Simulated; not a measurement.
# Zn3 at 3 levels of theory: results, times and hardware

Zn3 has 3 atoms, and is taken here as neutral and with spin multiplicity 3, which need not be its ground state. A run at the PBE0/def2-TZVPD level (153 basis functions) took 16 s, on 4 threads of an Arm Neoverse V1.

Neighbour distances: Zn–Zn 2.70 Å. Single points, run with an electronic-structure code. Settings: def2-TZVPD (153 functions); unrestricted; no search from other starts. Each run used 4 threads of an Arm Neoverse V1.

| Method | Energy (hartree) | Wall time | Notes |
| --- | --- | --- | --- |
| PBE | −5337.31524 | 9.5 s | started from an earlier run |
| r²SCAN | −5338.06077 | 20 s | started from an earlier run |
| PBE0 | −5337.36029 | 16 s |  |

No ratio to PBE is drawn for r²SCAN or PBE0, because of different settings or a start from an earlier run.

The PBE0 run was launched with `dft run in.yaml --threads 4 --pin off --events-out ev --progress --plain --max-ram 3916MiB`.

Times are wall-clock times, each measured once on a host shared with other jobs, which makes it rough. The program was a development build of December 2026, and later builds may differ in speed. Results belong to these settings; their convergence is not shown here.
